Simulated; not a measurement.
# Sn2F4: results and run times by method

Sn2F4 has 6 atoms, and is taken here as neutral and with spin multiplicity 1. A run at the CCSD(T)/def2-SVP level (108 basis functions) finished in 4.5 s, on 4 threads of an AMD EPYC 9R45 (Zen 5), building on an earlier run. Every run below took under ten seconds.

Neighbour distances: Sn–Sn 3.45 Å, Sn–F 1.95 to 2.15 Å. Single points, computed with an electronic-structure code. Hardware for each run: 4 threads of an AMD EPYC 9R45 (Zen 5).

| Method | Basis | Energy (hartree) | Correlation energy (hartree) | HOMO–LUMO gap (eV) | Dipole (D) | Wall time | Notes |
| --- | --- | --- | --- | --- | --- | --- | --- |
| PBE-D4 | def2-TZVP (224 functions) | −828.03626 | – | 4.32 | – | 0.70 s | no search from other starts; core potential; started from an earlier run |
| revPBE-D4 | def2-TZVP (224 functions) | −828.37013 | – | 4.35 | – | 0.70 s | no search from other starts; core potential; started from an earlier run |
| r²SCAN-D4 | def2-TZVP (224 functions) | −828.40612 | – | 4.83 | 0.07 | 1.4 s | no search from other starts; core potential; started from an earlier run; also forces |
| PBE0-D4 | def2-TZVP (224 functions) | −828.03061 | – | 6.21 | – | 1.3 s | no search from other starts; core potential; started from an earlier run |
| ωB97M-V | def2-TZVP (224 functions) | −828.22122 | – | 10.05 | – | 2.9 s | no search from other starts; core potential; started from an earlier run |
| B2PLYP | STO-3G (74 functions) | −12322.94799 | – | – | – | 1.3 s | 40 frozen orbitals; also forces |
| MP2 | def2-TZVP (224 functions) | −826.48982 | −1.62370 | – | – | 1.4 s | 12 frozen orbitals; no search from other starts; core potential; started from an earlier run |
| RPA@PBE | def2-TZVP (224 functions) | −827.08070 | −2.32179 | – | – | 2.2 s | 12 frozen orbitals; no search from other starts; core potential; started from an earlier run |
| CCSD(T) | def2-SVP (108 functions) | −825.30806 | −0.96903 | – | – | 4.5 s | 12 frozen orbitals; no search from other starts; core potential; started from an earlier run |

No ratio to PBE-D4/def2-TZVP is drawn for the higher levels, because of different settings or a start from an earlier run.

The CCSD(T)/def2-SVP run was launched with `dft run in.yaml --threads 4 --pin off --events-out ev --progress --plain --max-ram 4787MiB`.

Each time is the wall time of a single run on a host shared with other jobs, which makes it rough. The program was a development build of December 2026, and later builds may differ in speed. Unless noted, its times include a search for a lower state from other starts. Results belong to these settings; their convergence is not shown here.
